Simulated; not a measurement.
# ZnOCl: results and run times by method

ZnOCl (SMILES [O-][Zn][Cl]) has 3 atoms, and is taken here with a charge of −1 and with spin multiplicity 1. A geometry optimisation at the r²SCAN0-D4/def2-TZVPD level (137 basis functions) took 48 s, on 1 thread of an Intel Xeon Platinum 8259CL (Cascade Lake).

Neighbour distances at the start: Zn–Cl 2.23 Å, Zn–O 1.73 Å. Geometry optimisations, computed with an electronic-structure code. Settings: def2-TZVPD (137 functions).
- HF: 36 s on 1 thread of an Arm Neoverse N1; energy −2312.24576 hartree
- r²SCAN0-D4: 48 s on 1 thread of an Intel Xeon Platinum 8259CL (Cascade Lake); energy −2314.81059 hartree

No cost ratio is given, since the runs differ in hardware.

The r²SCAN0-D4 run was launched with `dft run input.yaml --threads 1 --pin off --max-ram 2560MiB --backend cpu --events-out ev --progress --plain --runs-dir out`.

Times are wall-clock times, each measured once on a host shared with other jobs, which makes it rough. The program was a development build of December 2026, and later builds may differ in speed. Unless noted, its times include a search for a lower state from other starts. Results belong to these settings; their convergence is not shown here.
